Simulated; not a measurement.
# How long does HSE06 take for La35GeO54?

The system is a supercell of composition La35GeO54. A run at the HSE06 level (90 atoms, 1×1×1 k mesh) needed 11 min, on 8 threads of an Intel Xeon 6975P-C (Granite Rapids), building on an earlier run.

Cell: 90 atoms, edges of 11.822, 11.822 and 12.376 Å, angles of 90°, 90° and 120°, 16.64 Å³ per atom. Single points with forces, run with an electronic-structure code. Settings: spin-polarised; total moment held. Each one ran with 8 threads of an Intel Xeon 6975P-C (Granite Rapids).
- PBE (plane waves to 420 eV with PAW (an earlier set); 2×2×2 shifted mesh; started from an earlier run; also populations, field gradients and analysis of states): 2.6 min; gap 0.73 eV, largest force 0.050 eV/Å, net moment 1.00 μB
- r²SCAN (plane waves to 500 eV with PAW (an earlier set); 1×1×1 mesh): 47 s; gap 1.25 eV, largest force 0.450 eV/Å, net moment 1.00 μB
- HSE06 (plane waves to 420 eV with PAW (an earlier set); 1×1×1 mesh; started from an earlier run; also populations, field gradients and analysis of states): 11 min; gap 1.92 eV, largest force 0.474 eV/Å, net moment 1.00 μB

No ratio to PBE is drawn for r²SCAN or HSE06, since the runs differ in settings.

The HSE06 run was launched with `dft run input.yaml --threads 8 --pin off --max-ram 19783MiB --backend cpu --events-out ev --progress --plain --runs-dir out`.

Times are wall-clock times, each measured once on a host shared with other jobs, which makes it rough. The times of the program are those of a development build of December 2026. With spin, its times can include a search for a lower state. Gaps lie between the cell's highest filled and lowest empty level on the k mesh. Results belong to these settings; their convergence is not shown here.
